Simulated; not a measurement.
# How long does r²SCAN take for Zr7N4O8?

The system is a periodic cell of composition Zr7N4O8. A run at the r²SCAN level (19 atoms, 4×4×4 k mesh) took 2.9 min, on 1 thread of an Arm Neoverse V1.

Cell: 19 atoms, space group P-1, edges of 6.231, 6.289 and 6.487 Å, angles of 100.5°, 99.9° and 99.1°, 12.71 Å³ per atom. Single points with forces, stress, populations and field gradients, run with an electronic-structure code. Settings: a 4×4×4 k mesh; no spin polarisation. Each run used 1 thread of an Arm Neoverse V1.
- PBE (plane waves to 420 eV with PAW; also fields on a grid): 1.7 min; gap 2.68 eV, pressure −3.9 GPa, largest force 0.204 eV/Å
- r²SCAN (plane waves to 500 eV with PAW): 2.9 min; gap 3.05 eV, pressure −6.8 GPa, largest force 0.280 eV/Å

No cost ratio is given, since the runs differ in settings.

The r²SCAN run was launched with `dft run input.yaml --threads 1 --pin off --max-ram 2560MiB --backend cpu --events-out ev --progress --plain --runs-dir out`.

Times are wall-clock times, each measured once on a shared host, where other jobs can slow it. The times of the program are those of a development build of December 2026. Gaps are read on the k mesh, which can miss the band edges. Results belong to these settings; their convergence is not shown here.
